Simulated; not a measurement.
# Ti6H20O22: results and run times by method

Ti6H20O22 has 48 atoms, and is taken here as neutral and with spin multiplicity 3, which need not be its ground state. A run at the PBE0-D4/def2-SVP level (594 basis functions) finished in 26 s, on one NVIDIA H100 GPU and 2 threads of an AMD EPYC 7R13 (Zen 3). Every run below took under a minute.

Neighbour distances: Ti–Ti 3.33 to 3.79 Å, Ti–O 1.75 to 2.29 Å, Ti–H 2.37 Å, O–H 0.97 to 1.05 Å. Single points, run with an electronic-structure code. Settings: def2-SVP (594 functions); unrestricted; no search from other starts; density fitting. Each run used one NVIDIA H100 GPU and 2 threads of an AMD EPYC 7R13 (Zen 3).

| Method | Energy (hartree) | Wall time | Notes |
| --- | --- | --- | --- |
| PBE-D4 | −6760.36084 | 24 s | started from an earlier run |
| PBE0-D4 | −6760.27085 | 26 s |  |

No cost ratio is given, since the runs differ in settings.

The PBE0-D4 run was launched with `dft run in.yaml --threads 2 --pin off --events-out ev --progress --plain --max-ram 32768MiB --backend cuda --devices 0, --max-vram 18GiB`.

Each time is the wall time of a single run on a shared host, where other jobs can slow it. Other jobs may have used the GPU too. The program was a development build of December 2026, and later builds may differ in speed. The results hold for the settings shown, and need not be converged.
